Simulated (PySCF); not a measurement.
# How long does ωB97X take for C2HO2PtS?

C2HO2PtS has 7 atoms, and is taken here with a charge of −1 and with spin multiplicity 1. A run at the ωB97X level (111 basis functions) took 7.1 s in PySCF, on 2 threads of an Arm Neoverse V1, building on an earlier run. Every run below took under ten seconds.

Neighbour distances: Pt–S 2.43 Å, Pt–C 1.88 Å, C–O 1.16 Å, S–H 1.35 Å. Single points with forces, run with PySCF 2.14.0. Settings: Pt def2-SVP with ECP60, S def2-SVP, H def2-SVP, C def2-SVP, O def2-SVP (111 functions); density fitting; started from an earlier run. Each one ran with 2 threads of an Arm Neoverse V1.
- PBE: 6.1 s; energy −744.29990 hartree, HOMO–LUMO gap 2.59 eV
- TPSS: 9.1 s; energy −744.70319 hartree, HOMO–LUMO gap 2.72 eV
- r²SCAN: 8.3 s; energy −744.57391 hartree, HOMO–LUMO gap 2.87 eV
- ωB97X: 7.1 s; energy −744.59079 hartree, HOMO–LUMO gap 8.25 eV

No ratio to PBE is drawn for TPSS, r²SCAN or ωB97X, because of a start from an earlier run.

The ωB97X run was launched with `OMP_NUM_THREADS=2 python run.py`.

Each time is the wall time of a single run on a host shared with other jobs, which makes it rough. Results belong to these settings; their convergence is not shown here.
